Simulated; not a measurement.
# SiN2H2IF: results and run times by method

SiN2H2IF (SMILES I.N=[N+]=[Si-]F) has 7 atoms, and is taken here as neutral and with spin multiplicity 1. A run at the r²SCAN-D4/def2-SVP level (96 basis functions) finished in 5.4 s, on 1 thread of an Intel Xeon at 2.5 GHz (Skylake/Cascade Lake). Every run below took under ten seconds.

Neighbour distances include: Si–F 1.61 Å, Si–N 1.65 Å, N–N 1.25 Å, I–H 1.67 Å. No bond of normal length joins SiN2HF and HI, which come within 1.50 Å. Single points, run with an electronic-structure code. Hardware for each run: 1 thread of an Intel Xeon at 2.5 GHz (Skylake/Cascade Lake).
- r²SCAN-D4 (def2-SVP, 96 functions; no search from other starts; core potential): 5.4 s; energy −797.44128 hartree
- HF (STO-3G, 53 functions): 2.0 s; energy −7342.85823 hartree

No cost ratio is given, since the runs differ in settings.

The r²SCAN-D4/def2-SVP run was launched with `dft run input.yaml --threads 1 --pin off --max-ram 2610MiB --events-out events.jsonl --progress --plain --runs-dir runs`.

Times are wall-clock times, each measured once on a host shared with other jobs, which makes it rough. The times of the program are those of a development build of December 2026. Unless noted, its times include a search for a lower state from other starts. Results belong to these settings; their convergence is not shown here.
